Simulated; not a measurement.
# The cost of calculations on CH6AlFS

CH6AlFS has 10 atoms, and is taken here as neutral and with spin multiplicity 1. A run at the CCSD(T)/def2-TZVPP level (230 basis functions) took 61 s, on 4 threads of an Arm Neoverse V2.

Neighbour distances include: Al–S 2.18 Å, Al–F 1.65 Å, Al–C 1.93 Å, S–H 1.34 Å. No bond of normal length joins CH4AlFS and H2, which come within 2.42 Å. The geometry need not be a minimum. Single points, computed with an electronic-structure code. Each run used 4 threads of an Arm Neoverse V2.

| Method | Basis | Energy (hartree) | Correlation energy (hartree) | HOMO–LUMO gap (eV) | Wall time | Notes |
| --- | --- | --- | --- | --- | --- | --- |
| LDA | def2-TZVPP (230 functions) | −778.89056 | – | – | 0.90 s |  |
| PBE-D4 | def2-TZVPP (230 functions) | −781.90707 | – | – | 1.5 s |  |
| B97M-V | def2-TZVPP (230 functions) | −782.17787 | – | – | 6.5 s |  |
| r²SCAN-D4 | def2-TZVPP (230 functions) | −782.25367 | – | – | 3.0 s |  |
| HF | STO-3G (34 functions) | −771.17457 | – | – | 0.10 s |  |
| B3LYP-D4 | def2-TZVPP (230 functions) | −782.43299 | – | – | 1.9 s |  |
| PBE0-D4 | def2-TZVPP (230 functions) | −781.97295 | – | 7.69 | 2.1 s |  |
| ωB97M-V | def2-TZVPP (230 functions) | −782.27394 | – | – | 6.5 s |  |
| PBE-QIDH | def2-TZVPP (230 functions) | −781.78178 | – | – | 3.8 s | 12 frozen orbitals |
| MP2 | def2-QZVPP (434 functions) | −781.24177 | −0.77688 | – | 13 s | 12 frozen orbitals |
| RPA@PBE | def2-TZVPP (230 functions) | −781.58432 | −1.19460 | – | 3.4 s | 12 frozen orbitals |
| CCSD(T) | def2-TZVPP (230 functions) | −781.22589 | −0.78688 | – | 61 s | 12 frozen orbitals |

At the same numerical settings on the same kind of machine, PBE-QIDH/def2-TZVPP took about 2.5 times as long as PBE-D4/def2-TZVPP, RPA@PBE/def2-TZVPP about 2.3 times and CCSD(T)/def2-TZVPP about 41 times. No ratio to PBE-D4/def2-TZVPP is drawn for MP2/def2-QZVPP, since the runs differ in settings.

The CCSD(T)/def2-TZVPP run was launched with `dft run in.yaml --threads 4 --pin off --events-out ev --progress --plain --max-ram 9574MiB`.

Each time is the wall time of a single run on a host shared with other jobs, which makes it rough. The program was a development build of December 2026, and later builds may differ in speed. Unless noted, its times include a search for a lower state from other starts. Results belong to these settings; their convergence is not shown here.
